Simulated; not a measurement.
# What r²SCAN and CCSD(T) cost for SnSiH4OCl

SnSiH4OCl (SMILES O[SiH](Cl)[SnH2]) has 8 atoms, and is taken here as neutral and with spin multiplicity 2. A run at the CCSD(T)/def2-SVP level (96 basis functions) took 17 s, on 2 threads of an Intel Xeon Platinum 8375C (Ice Lake).

Neighbour distances include: Sn–Si 2.56 Å, Si–Cl 2.08 Å, Si–O 1.66 Å, Sn–H 1.72 Å. Single points, run with an electronic-structure code. Settings: unrestricted; core potential. Hardware for each run: 2 threads of an Intel Xeon Platinum 8375C (Ice Lake).

| Method | Basis | Energy (hartree) | Correlation energy (hartree) | Dipole (D) | Wall time | Notes |
| --- | --- | --- | --- | --- | --- | --- |
| PBE0 | def2-TZVPD (221 functions) | −1041.39587 | – | 1.30 | 11 s | also forces |
| MP2 | def2-TZVPP (221 functions) | −1039.97137 | −0.86002 | – | 6.9 s | 15 frozen orbitals |
| CCSD(T) | def2-SVP (96 functions) | −1039.30688 | −0.57010 | – | 17 s | 15 frozen orbitals |

No ratio to PBE0/def2-TZVPD is drawn for MP2/def2-TZVPP or CCSD(T)/def2-SVP, since the runs differ in settings.

Another geometry was used too. Neighbour distances include: Sn–Si 2.61 Å, Si–Cl 2.02 Å, Si–O 1.61 Å, Sn–H 1.76 Å. Single point, computed with an electronic-structure code. Settings: def2-SVP (96 functions); unrestricted; no search from other starts; core potential. r²SCAN-D4 took 2.4 s on 2 threads of an Intel Xeon Platinum 8375C (Ice Lake). Result: energy −1041.34950 hartree.

The CCSD(T)/def2-SVP run was launched with `dft run input.yaml --threads 2 --pin off --max-ram 4350MiB --events-out events.jsonl --progress --plain --runs-dir runs`.

Times are wall-clock times, each measured once on a host shared with other jobs, which makes it rough. The times of the program are those of a development build of December 2026. Unless noted, its times include a search for a lower state from other starts. The results hold for the settings shown, and need not be converged.
